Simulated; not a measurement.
What HF and r²SCAN cost for C3H2AlMg

C3H2AlMg has 7 atoms, and is taken here with a charge of −1 and with spin multiplicity 1. A run at the r²SCAN-D4/def2-SVPD level (121 basis functions) finished in 2.1 s, on 2 threads of an Arm Neoverse V2. Every run below took under ten seconds.

Neighbour distances include: Mg–Al 2.68 Å, Al–C 1.97 Å, Mg–C 2.38 to 2.54 Å, C–C 1.27 to 1.35 Å. Single points, computed with an electronic-structure code. Each one ran with 2 threads of an Arm Neoverse V2.

Method     Basis                      Energy (hartree)  Wall time  Notes
r²SCAN-D4  def2-SVPD (121 functions)  −557.61621        2.1 s      no search from other starts
HF         STO-3G (35 functions)      −549.03463        0.12 s

No ratio is drawn from the two times, since the runs differ in settings.

The r²SCAN-D4/def2-SVPD run was launched with:
    dft run input.yaml --threads 2 --pin off --max-ram 4350MiB --events-out events.jsonl --progress --plain --runs-dir runs

Times are wall-clock times, each measured once on a shared host, where other jobs can slow it. The times of the program are those of a development build of December 2026. Unless noted, its times include a search for a lower state from other starts. Results belong to these settings; their convergence is not shown here.
